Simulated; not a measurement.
# HgBr2 at 4 levels of theory: results, times and hardware

The system is a crystal of composition HgBr2. A run at the HSE06 level (6 atoms, 2×2×4 k mesh) took 41 s, on 4 threads of an Arm Neoverse N1.

Cell: 6 atoms, space group P4_2/mnm, edges of 7.014, 7.014 and 4.002 Å, angles of 90°, 32.82 Å³ per atom. Single points with forces and stress, computed with an electronic-structure code. Settings: no spin polarisation.
- PBE (plane waves to 420 eV with PAW; 4×4×6 mesh; also bands on a path): 6.8 s on 2 threads of an Arm Neoverse V1; gap 0.94 eV, pressure 1.3 GPa, largest force 0.061 eV/Å
- r²SCAN (plane waves to 500 eV with PAW; 4×4×6 mesh; also bands on a path): 16 s on 2 threads of an Arm Neoverse V1; gap 1.24 eV, pressure 0.0 GPa, largest force 0.001 eV/Å
- HSE06 (plane waves to 420 eV with PAW; 2×2×4 mesh): 41 s on 4 threads of an Arm Neoverse N1; gap 1.76 eV, pressure 0.0 GPa, largest force 0.114 eV/Å

No ratio to PBE is drawn for r²SCAN or HSE06, since the runs differ in hardware or settings.

Starting cell: 6 atoms, space group P4_2/mnm, edges of 6.876, 6.876 and 3.991 Å, angles of 90°, 31.45 Å³ per atom. Relaxation of cell and atoms, run with an electronic-structure code. Settings: plane waves to 500 eV with PAW; a 4×4×6 k mesh; no spin polarisation. r²SCAN+rVV10 took 57 s on 2 threads of an AMD EPYC 7R13 (Zen 3). Result: relaxed volume 31.45 Å³/atom, gap 1.16 eV.

The HSE06 run was launched with `dft run input.yaml --threads 4 --pin off --max-ram 4608MiB --backend cpu --events-out ev --progress --plain --runs-dir out`.

Times are wall-clock times, each measured once on a shared host, where other jobs can slow it. The program was a development build of December 2026, and later builds may differ in speed. Gaps are read on the k mesh, which can miss the band edges. Results belong to these settings; their convergence is not shown here.
